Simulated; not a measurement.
# How long does r²SCAN take for Co16N?

The system is a slab of composition Co16N. A run at the r²SCAN level (17 atoms, 6×6×1 k mesh) finished in 33 s, on one NVIDIA H100 GPU and 4 threads of an AMD EPYC 7R13 (Zen 3).

Cell: 17 atoms, edges of 5.020, 5.020 and 22.607 Å, angles of 90°, 90° and 60°. Single points with forces, run with an electronic-structure code. Settings: a 6×6×1 k mesh; spin-polarised. Hardware for each run: one NVIDIA H100 GPU and 4 threads of an AMD EPYC 7R13 (Zen 3).

| Method | Basis | Gap (eV) | Largest force (eV/Å) | Net moment (μB) | Wall time |
| --- | --- | --- | --- | --- | --- |
| PBE | PAW, 420 eV | none | 0.643 | 25.94 | 21 s |
| PBEsol | PAW, 420 eV | none | 0.832 | 25.79 | 20 s |
| r²SCAN | PAW, 500 eV | none | 0.772 | 29.68 | 33 s |

No ratio to PBE is drawn for r²SCAN, since the runs differ in settings. The forces show that the atoms are well away from equilibrium.

Times are wall-clock times, each measured once on a shared host, where other jobs can slow it. Other jobs may have used the GPU too. The times of the program are those of a development build of December 2026. Results belong to these settings; their convergence is not shown here.
